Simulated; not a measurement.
# The cost of calculations on ThTe

The system is a crystal of composition ThTe. A run at the r²SCAN level (2 atoms, 8×8×8 k mesh) needed 4.7 s, on 2 threads of an Intel Xeon 6975P-C (Granite Rapids). Every run below took under ten seconds.

Cell: 2 atoms, space group F-43m, edges of 5.004 Å, angles of 60°, 44.29 Å³ per atom. Single points with forces, stress and populations, run with an electronic-structure code. Settings: an 8×8×8 k mesh; no spin polarisation. Each one ran with 2 threads of an Intel Xeon 6975P-C (Granite Rapids).

| Method | Basis | Gap (eV) | Pressure (GPa) | Wall time | Notes |
| --- | --- | --- | --- | --- | --- |
| LDA | PAW, 420 eV | none | −2.7 | 1.7 s |  |
| PBEsol | PAW, 420 eV | none | −1.8 | 1.9 s |  |
| r²SCAN | PAW, 500 eV | none | −0.2 | 4.7 s | also fields on a grid |

No ratio to LDA is drawn for r²SCAN, since the runs differ in settings.

The r²SCAN run was launched with `dft run input.yaml --threads 2 --pin off --max-ram 3072MiB --backend cpu --events-out ev --progress --plain --runs-dir out`.

Times are wall-clock times, each measured once on a shared host, where other jobs can slow it. The times of the program are those of a development build of December 2026. The results hold for the settings shown, and need not be converged.
